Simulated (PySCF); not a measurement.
# The cost of calculations on C7H16Ge

C7H16Ge (SMILES CC[CH](C)[GeH]1[CH2]C[CH2]1) has 24 atoms, and is taken here as neutral and with spin multiplicity 1. An NMR calculation at the PBE0/pcSseg-1 level (240 basis functions) finished in 82 s in PySCF, on 1 thread of an Arm Neoverse V1. Every run below took under five minutes.

Neighbour distances: Ge–C 1.97 to 1.98 Å, C–C 1.52 to 1.55 Å, Ge–H 1.55 Å, C–H 1.10 to 1.11 Å. NMR calculations, run with PySCF 2.14.0 (with in-house routines). Settings: pcSseg-1 (240 functions); density fitting. Hardware for each run: 1 thread of an Arm Neoverse V1.

| Method | Mean C shielding (ppm) | Mean H shielding (ppm) | HOMO–LUMO gap (eV) | Wall time | Notes |
| --- | --- | --- | --- | --- | --- |
| KT2 | 157.1 | 29.52 | 6.01 | 82 s |  |
| PBE0 | 160.8 | 29.75 | 8.18 | 82 s | also field gradients and fields on a grid |

No cost ratio is given, since the runs differ in settings.

Times are wall-clock times, each measured once on a host shared with other jobs, which makes it rough. Results belong to these settings; their convergence is not shown here.
